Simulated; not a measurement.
# The cost of calculations on CH5ClSeSi

CH5ClSeSi (SMILES ClC[SiH2][SeH]) has 9 atoms, and is taken here as neutral and with spin multiplicity 1. A run at the CCSD(T)/def2-TZVPP level (233 basis functions) needed 2.3 min, on 4 threads of an Arm Neoverse V1. Every run below took under five minutes.

Neighbour distances include: Si–Se 2.28 Å, C–Cl 1.79 Å, Si–C 1.88 Å, Se–H 1.47 Å. Single points, computed with an electronic-structure code. Each run used 4 threads of an Arm Neoverse V1.

| Method | Basis | Energy (hartree) | Correlation energy (hartree) | HOMO–LUMO gap (eV) | Dipole (D) | Wall time | Notes |
| --- | --- | --- | --- | --- | --- | --- | --- |
| PBE-D4 | def2-TZVPP (233 functions) | −3191.67687 | – | 5.00 | 1.16 | 2.4 s | also forces |
| r²SCAN-D4 | def2-TZVPP (233 functions) | −3192.33644 | – | 5.55 | 1.22 | 5.5 s | also forces |
| PBE0-D4 | def2-TZVPP (233 functions) | −3191.82815 | – | 7.08 | – | 3.4 s |  |
| ωB97M-V | def2-TZVPP (233 functions) | −3192.21989 | – | 10.96 | 1.15 | 13 s | also forces |
| ωB97X-V | def2-TZVPP (233 functions) | −3192.08301 | – | 11.38 | – | 8.5 s |  |
| B2PLYP | def2-TZVPP (233 functions) | −3191.75705 | – | – | – | 5.5 s | 20 frozen orbitals |
| MP2 | def2-QZVPP (436 functions) | −3190.30290 | −1.10705 | – | – | 21 s | 20 frozen orbitals |
| CCSD(T) | def2-TZVPP (233 functions) | −3189.96954 | −0.84476 | – | – | 2.3 min | 20 frozen orbitals |

At the same numerical settings on the same kind of machine, r²SCAN-D4/def2-TZVPP took about 2.3 times as long as PBE-D4/def2-TZVPP, and ωB97M-V/def2-TZVPP about 5.3 times. No ratio to PBE-D4/def2-TZVPP is drawn for the other higher levels, since the runs differ in settings.

The CCSD(T)/def2-TZVPP run was launched with `dft run in.yaml --threads 4 --pin off --events-out ev --progress --plain --max-ram 10444MiB`.

Each time is the wall time of a single run on a host shared with other jobs, which makes it rough. The program was a development build of December 2026, and later builds may differ in speed. Unless noted, its times include a search for a lower state from other starts. Results belong to these settings; their convergence is not shown here.
